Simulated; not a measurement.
# The cost of calculations on MgI2

MgI2 has 3 atoms, and is taken here as neutral and with spin multiplicity 3, which need not be its ground state. A run at the CCSD(T)/def2-TZVPP level (132 basis functions) finished in 36 s, on 4 threads of an Arm Neoverse V1, building on an earlier run. Every run below took under a minute.

Neighbour distances: I–I 3.29 Å, Mg–I 2.79 Å. Single points, run with an electronic-structure code. Settings: unrestricted; no search from other starts; core potential; started from an earlier run. Hardware for each run: 4 threads of an Arm Neoverse V1.

| Method | Basis | Energy (hartree) | Correlation energy (hartree) | Wall time | Notes |
| --- | --- | --- | --- | --- | --- |
| PBE-D4 | def2-TZVP (132 functions) | −795.40271 | – | 1.5 s |  |
| B97M-V | def2-TZVP (132 functions) | −795.46473 | – | 7.0 s |  |
| r²SCAN-D4 | def2-TZVP (132 functions) | −795.75582 | – | 3.8 s |  |
| HF | def2-TZVP (132 functions) | −792.99842 | – | 1.5 s |  |
| B3LYP-D4 | def2-TZVP (132 functions) | −795.76132 | – | 2.4 s |  |
| PBE0-D4 | def2-TZVP (132 functions) | −795.47102 | – | 2.4 s |  |
| ωB97X-V | def2-TZVP (132 functions) | −795.47512 | – | 6.5 s |  |
| B2PLYP | def2-TZVP (132 functions) | −795.14116 | – | 3.4 s | 9 frozen orbitals |
| MP2 | def2-TZVP (132 functions) | −794.16191 | −1.16348 | 1.9 s | 9 frozen orbitals |
| RPA@PBE | def2-TZVP (132 functions) | −794.47409 | −1.50636 | 3.5 s | 9 frozen orbitals |
| CCSD(T) | def2-TZVPP (132 functions) | −794.13566 | −1.13723 | 36 s | 9 frozen orbitals |

No ratio to PBE-D4/def2-TZVP is drawn for the higher levels, because of different settings or a start from an earlier run.

The CCSD(T)/def2-TZVPP run was launched with `dft run in.yaml --threads 4 --pin off --events-out ev --progress --plain --max-ram 3916MiB`.

Times are wall-clock times, each measured once on a shared host, where other jobs can slow it. The program was a development build of December 2026, and later builds may differ in speed. Results belong to these settings; their convergence is not shown here.
